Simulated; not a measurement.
# C2H2BF: results and run times by method

C2H2BF (SMILES FC1=CB1) has 6 atoms, and is taken here as neutral and with spin multiplicity 3, which need not be its ground state. A run at the CCSD/def2-mTZVP level (82 basis functions) finished in 39 s, on 2 threads of an AMD EPYC 9R45 (Zen 5).

Neighbour distances include: C–F 1.31 Å, C–C 1.33 Å, B–C 1.46 to 1.49 Å, C–H 1.08 Å. Single points, computed with an electronic-structure code. Each run used 2 threads of an AMD EPYC 9R45 (Zen 5).
- B3LYP5 (cc-pVDZ, 66 functions; restricted open-shell; no search from other starts; also forces): 0.95 s; energy −201.71635 hartree, dipole 0.25 D
- CCSD (def2-mTZVP, 82 functions; no frozen orbitals; unrestricted): 39 s; energy −201.39982 hartree, correlation energy −0.57650 hartree

No cost ratio is given, since the runs differ in settings.

The CCSD/def2-mTZVP run was launched with `dft run in.yaml --threads 2 --pin off --events-out ev --progress --plain --max-ram 4352MiB`.

Times are wall-clock times, each measured once on a host shared with other jobs, which makes it rough. The program was a development build of December 2026, and later builds may differ in speed. Unless noted, its times include a search for a lower state from other starts. The results hold for the settings shown, and need not be converged.
